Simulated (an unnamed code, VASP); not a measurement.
# The cost of calculations on Co3Sn2Se2

The system is a crystal of composition Co3Sn2Se2. A relaxation of cell and atoms at the r²SCAN level (7 atoms, 4×4×4 k mesh) took 41 min in VASP, with 1 MPI rank on an Intel Xeon.

Starting cell: 7 atoms, space group R-3m, edges of 5.520, 5.520 and 5.521 Å, angles of 120°, 120° and 60°, 17.00 Å³ per atom. Relaxation of cell and atoms, run with VASP 6.6.1. Settings: plane waves to 660 eV with PAW (Co, Se, Sn_d); a 4×4×4 k mesh; no spin polarisation. r²SCAN took 41 min with 1 MPI rank on an Intel Xeon. Result: relaxed volume 16.47 Å³/atom, no gap.

The time of r²SCAN includes a first relaxation with PBE, which took 10 min.

Another cell: 7 atoms, space group R-3m, edges of 5.508, 5.508 and 5.509 Å, angles of 120°, 120° and 60°, 16.88 Å³ per atom. Single point with forces and stress, run with the unnamed code. Settings: plane waves to 420 eV with PAW; a 4×4×4 k mesh; no spin polarisation; PBE. Result: no gap, pressure 2.0 GPa, largest force 1.021 eV/Å.

The forces show that the atoms are well away from equilibrium.

Each step of the r²SCAN run was launched with `mpirun -np 1 vasp_std > vasp.out`.

Each time is the wall time of a single run on a shared host, where other jobs can slow it. Results belong to these settings; their convergence is not shown here.
